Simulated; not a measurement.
# CH4FMgNO at 2 levels of theory: results, times and hardware

CH4FMgNO has 9 atoms, and is taken here as neutral and with spin multiplicity 1. A run at the r²SCAN-D4/def2-SVP level (94 basis functions) took 1.9 s, on 2 threads of an Arm Neoverse V1. Every run below took under ten seconds.

Neighbour distances include: Mg–F 1.80 Å, Mg–O 2.08 Å, Mg–N 2.24 Å, C–N 1.14 Å. Single points, computed with an electronic-structure code. Each run used 2 threads of an Arm Neoverse V1.

| Method | Basis | Energy (hartree) | Wall time | Notes |
| --- | --- | --- | --- | --- |
| r²SCAN-D4 | def2-SVP (94 functions) | −470.00079 | 1.9 s | no search from other starts |
| HF | STO-3G (33 functions) | −462.40089 | 0.14 s |  |

No cost ratio is given, since the runs differ in settings.

The r²SCAN-D4/def2-SVP run was launched with `dft run input.yaml --threads 2 --pin off --max-ram 4350MiB --events-out events.jsonl --progress --plain --runs-dir runs`.

Times are wall-clock times, each measured once on a host shared with other jobs, which makes it rough. The program was a development build of December 2026, and later builds may differ in speed. Unless noted, its times include a search for a lower state from other starts. Results belong to these settings; their convergence is not shown here.
